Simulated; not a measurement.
Timings for C4H10P2S: r²SCAN and PBE0

C4H10P2S (SMILES S=[PH]1CCPCC1) has 17 atoms, and is taken here as neutral and with spin multiplicity 3, which need not be its ground state. A run at the PBE0/def2-SVPD level (235 basis functions) needed 60 s, on 4 threads of an Arm Neoverse V1. Every run below took under five minutes.

Neighbour distances include: P–S 1.95 Å, C–P 1.85 to 1.88 Å, C–C 1.54 Å, P–H 1.44 Å. Single point, run with an electronic-structure code. Settings: def2-SVPD (235 functions); unrestricted. PBE0 took 60 s on 4 threads of an Arm Neoverse V1. Result: energy −1238.16165 hartree.

Another geometry was used too. Neighbour distances include: P–S 1.93 Å, C–P 1.84 to 1.86 Å, C–C 1.52 Å, P–H 1.40 to 1.41 Å. Single point, computed with an electronic-structure code. Settings: def2-SVP (160 functions); unrestricted; no search from other starts. r²SCAN-D4 took 8.4 s on 4 threads of an Arm Neoverse V1. Result: energy −1238.54462 hartree.

The PBE0/def2-SVPD run was launched with:
    dft run input.yaml --threads 4 --pin off --max-ram 7830MiB --events-out events.jsonl --progress --plain --runs-dir runs

Times are wall-clock times, each measured once on a host shared with other jobs, which makes it rough. The times of the program are those of a development build of December 2026. Unless noted, its times include a search for a lower state from other starts. Results belong to these settings; their convergence is not shown here.
